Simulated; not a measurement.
Timings for C3H10B2Si: r²SCAN, CCSD(T) and more

C3H10B2Si (SMILES B1CCCB[SiH2]1) has 16 atoms, and is taken here as neutral and with spin multiplicity 1. A run at the CCSD(T)/def2-SVP level (138 basis functions) needed 23 s, on 2 threads of an Intel Xeon at 2.7 GHz. Every run below took under a minute.

Neighbour distances include: B–Si 2.02 Å, C–C 1.54 Å, B–C 1.57 Å, Si–H 1.50 to 1.52 Å. Single points, computed with an electronic-structure code. Each run used 2 threads of an Intel Xeon at 2.7 GHz.

Method   Basis                       Energy (hartree)  Correlation energy (hartree)  Wall time  Notes
MP2      def2-TZVPP (337 functions)  −458.57809        −0.83324                      14 s       10 frozen orbitals
CCSD(T)  def2-SVP (138 functions)    −458.25821        −0.79103                      23 s       10 frozen orbitals

No ratio is drawn from the two times, since the runs differ in settings.

Another geometry was used too. Neighbour distances include: B–Si 1.96 Å, C–C 1.54 Å, B–C 1.57 Å, Si–H 1.48 Å. Single point, run with an electronic-structure code. Settings: def2-SVP (138 functions); no search from other starts. r²SCAN-D4 took 3.3 s on 2 threads of an Intel Xeon at 2.7 GHz. Result: energy −459.12265 hartree.

The CCSD(T)/def2-SVP run was launched with:
    dft run input.yaml --threads 2 --pin off --max-ram 5220MiB --events-out events.jsonl --progress --plain --runs-dir runs

Times are wall-clock times, each measured once on a shared host, where other jobs can slow it. The times of the program are those of a development build of December 2026. Unless noted, its times include a search for a lower state from other starts. Results belong to these settings; their convergence is not shown here.
